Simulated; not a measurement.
What PBE and HSE06 cost for Ga2BiSb

The system is a crystal of composition Ga2BiSb. A run at the HSE06 level (8 atoms, 4×4×4 k mesh) needed 2.9 min, on one NVIDIA H100 GPU and 2 threads of an AMD EPYC 7R13 (Zen 3). Every run below took under five minutes.

Cell: 8 atoms, space group I-42d, edges of 7.641 Å, angles of 131.8°, 131.8° and 70.6°, 30.39 Å³ per atom. Single points with forces, stress and bands on a path, computed with an electronic-structure code. Settings: no spin polarisation.

Method  Basis        k mesh  Gap (eV)  Pressure (GPa)  Largest force (eV/Å)  Wall time  Hardware
PBE     PAW, 420 eV  6×6×6   none      1.9             0.011                 44 s       2 threads, AMD EPYC 7R13 (Zen 3)
r²SCAN  PAW, 500 eV  6×6×6   0.01      0.0             0.000                 38 s       2 threads, AMD EPYC 7R13 (Zen 3)
HSE06   PAW, 420 eV  4×4×4   0.02      0.1             0.027                 2.9 min    1 × NVIDIA H100 + 2 threads, AMD EPYC 7R13 (Zen 3)

No ratio to PBE is drawn for r²SCAN or HSE06, since the runs differ in hardware or settings.

Starting cell: 8 atoms, space group I-42d, edges of 7.751 Å, angles of 131.8°, 131.8° and 70.6°, 31.70 Å³ per atom. Relaxation of cell and atoms, computed with an electronic-structure code. Settings: plane waves to 500 eV with PAW; a 6×6×6 k mesh; no spin polarisation. r²SCAN took 2.2 min on 2 threads of an AMD EPYC 7R13 (Zen 3). Result: relaxed volume 30.39 Å³/atom, gap 0.01 eV.

The r²SCAN (relaxation) run was launched with:
    dft run input.yaml --threads 2 --pin off --max-ram 29491MiB --backend cpu --events-out ev --progress --plain --runs-dir out

Each time is the wall time of a single run on a host shared with other jobs, which makes it rough. Other jobs may have used the GPU too. The times of the program are those of a development build of December 2026. Gaps are read on the k mesh, which can miss the band edges. The results hold for the settings shown, and need not be converged.
